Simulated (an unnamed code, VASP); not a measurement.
# What r²SCAN cost for CdPb2As2

The system is a crystal of composition CdPb2As2. A relaxation of cell and atoms at the r²SCAN+rVV10 level (10 atoms, 6×6×6 k mesh) needed 2.4 min in the unnamed code, on 4 threads of an Arm Neoverse V1.

Starting cell: 10 atoms, space group I4_1/amd, edges of 8.905 Å, angles of 143.2°, 143.2° and 53°, 25.19 Å³ per atom. Relaxation of cell and atoms, run with the unnamed code. Settings: plane waves to 500 eV with PAW; a 6×6×6 k mesh; no spin polarisation. r²SCAN+rVV10 took 2.4 min on 4 threads of an Arm Neoverse V1. Result: relaxed volume 25.63 Å³/atom, no gap.

The cell is the same as at the start above. Single point with forces and stress, run with VASP 6.6.1. Settings: plane waves to 500 eV with PAW (As, Cd, Pb_d); a 4×4×4 k mesh; no spin polarisation; PBEsol with 1 MPI rank on an Intel Xeon. Result: no gap, pressure 0.1 GPa.

The r²SCAN+rVV10 run was launched with `dft run input.yaml --threads 4 --pin off --max-ram 4608MiB --backend cpu --events-out ev --progress --plain --runs-dir out`.

Each time is the wall time of a single run on a host shared with other jobs, which makes it rough. The unnamed code was a development build of December 2026, and later builds may differ in speed. Results belong to these settings; their convergence is not shown here.
